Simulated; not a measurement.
# Timings for C2H9BGe: PBE, CCSD(T) and more

C2H9BGe (SMILES [BH2][GeH]([CH3])[CH3]) has 13 atoms, and is taken here as neutral and with spin multiplicity 1. A run at the CCSD(T)/def2-TZVPP level (267 basis functions) finished in 3.1 min, on 4 threads of an Arm Neoverse V2. Every run below took under five minutes.

Neighbour distances include: Ge–C 1.96 Å, B–Ge 2.06 Å, Ge–H 1.55 Å, C–H 1.09 Å. Single points, computed with an electronic-structure code. Each run used 4 threads of an Arm Neoverse V2.

| Method | Basis | Energy (hartree) | Correlation energy (hartree) | HOMO–LUMO gap (eV) | Dipole (D) | Wall time | Notes |
| --- | --- | --- | --- | --- | --- | --- | --- |
| PBE-D4 | def2-TZVPP (267 functions) | −2183.00770 | – | 3.38 | 0.61 | 2.3 s | also forces |
| r²SCAN-D4 | def2-TZVPP (267 functions) | −2183.40890 | – | 3.99 | 0.60 | 4.4 s | also forces |
| PBE0-D4 | def2-TZVPP (267 functions) | −2183.09189 | – | 5.56 | – | 2.9 s |  |
| ωB97M-V | def2-TZVPP (267 functions) | −2183.29300 | – | 9.64 | 0.56 | 11 s | also forces |
| ωB97X-V | def2-TZVPP (267 functions) | −2183.27337 | – | 10.08 | – | 7.5 s |  |
| B2PLYP | def2-TZVPP (267 functions) | −2183.00963 | – | – | – | 5.5 s | 12 frozen orbitals |
| MP2 | def2-QZVPP (530 functions) | −2182.10456 | −1.01714 | – | – | 25 s | 12 frozen orbitals |
| CCSD(T) | def2-TZVPP (267 functions) | −2181.84399 | −0.80315 | – | – | 3.1 min | 12 frozen orbitals |

On like hardware and at like settings, r²SCAN-D4/def2-TZVPP took about 2.0 times as long as PBE-D4/def2-TZVPP, and ωB97M-V/def2-TZVPP about 4.9 times. No ratio to PBE-D4/def2-TZVPP is drawn for the other higher levels, since the runs differ in settings.

The CCSD(T)/def2-TZVPP run was launched with `dft run in.yaml --threads 4 --pin off --events-out ev --progress --plain --max-ram 10444MiB`.

Each time is the wall time of a single run on a host shared with other jobs, which makes it rough. The program was a development build of December 2026, and later builds may differ in speed. Unless noted, its times include a search for a lower state from other starts. Results belong to these settings; their convergence is not shown here.
